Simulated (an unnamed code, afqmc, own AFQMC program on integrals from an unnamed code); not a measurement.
# GeSiH4O at 8 levels of theory: results, times and hardware

GeSiH4O has 7 atoms, and is taken here as neutral and with spin multiplicity 3, which need not be its ground state.

Neighbour distances: Ge–Si 2.41 Å, Ge–O 1.80 Å, Si–H 1.49 to 1.50 Å, O–H 0.97 Å. Single points, run with the unnamed code. Settings: unrestricted.

| Method | Basis | Energy (hartree) | Correlation energy (hartree) | Wall time | Hardware | Notes |
| --- | --- | --- | --- | --- | --- | --- |
| PBE | def2-TZVP (140 functions) | −2443.56992 | – | 3.3 s | 1 thread, AMD EPYC 7R13 (Zen 3) |  |
| r²SCAN | def2-TZVP (140 functions) | −2444.04515 | – | 8.0 s | 1 thread, AMD EPYC 7R13 (Zen 3) |  |
| B3LYP | def2-TZVP (140 functions) | −2444.18757 | – | 5.0 s | 1 thread, AMD EPYC 7R13 (Zen 3) |  |
| PBE0 | def2-TZVP (140 functions) | −2443.65019 | – | 5.5 s | 1 thread, AMD EPYC 7R13 (Zen 3) |  |
| ωB97M-V | def2-TZVP (140 functions) | −2443.94354 | – | 17 s | 1 thread, AMD EPYC 7R13 (Zen 3) |  |
| B2PLYP | def2-TZVP (140 functions) | −2443.52633 | – | 7.0 s | 1 thread, AMD EPYC 7R13 (Zen 3) | 20 frozen orbitals |
| CCSD(T) | def2-TZVPP (177 functions) | −2442.00800 | −0.50145 | 7.0 s | 1 × NVIDIA H100 + 1 thread, AMD EPYC 7R13 (Zen 3) | 20 frozen orbitals |
| CCSD(T) | def2-QZVPP (336 functions) | −2442.09479 | −0.53316 | 33 s | 1 × NVIDIA H100 + 1 thread, AMD EPYC 7R13 (Zen 3) | 20 frozen orbitals |

No ratio to PBE/def2-TZVP is drawn for the higher levels, because of different hardware or settings or searches for a lower state.

The geometry is the same as above. Single point, computed with afqmc (an in-house AFQMC program). Settings: def2-TZVP (140 functions); unrestricted; 18 correlated electrons; integrals made beforehand. AFQMC/CISD (phaseless, with the CISD trial state; statistical error 0.39 millihartree) result: energy −2441.99506 hartree.

Neighbour distances at the start: Ge–Si 2.25 Å, Ge–O 1.77 Å, Si–H 1.46 to 1.52 Å, O–H 1.05 Å. Geometry optimisation, computed with the unnamed code. Settings: def2-SVP (84 functions); unrestricted. PBE0 took 33 s on one NVIDIA H100 GPU and 1 thread of an AMD EPYC 7R13 (Zen 3). Result: energy −2443.18885 hartree, dipole 1.40 D.

The AFQMC/CISD/def2-TZVP run was launched with `afqmc ham --method phaseless --trial cisd --walkers 800 --populations 20 --least-time 60 --time-step 0.005 --steps-per-block 50 --equilibration-blocks 28 --max-blocks 4000 --target-error 0.00026 --factor-cut 1e-05 --start spin_pure --seed 9072 --release-times 0.24,0.51,0.99,1.5 --release-step 0.03 --release-every 4 --taylor-order 6`.

Times are wall-clock times, each measured once on a host shared with other jobs, which makes it rough. Other jobs may have used the GPU too. The unnamed code was a development build of December 2026, and later builds may differ in speed. Unless noted, its times include a search for a lower state from other starts. Results belong to these settings; their convergence is not shown here.
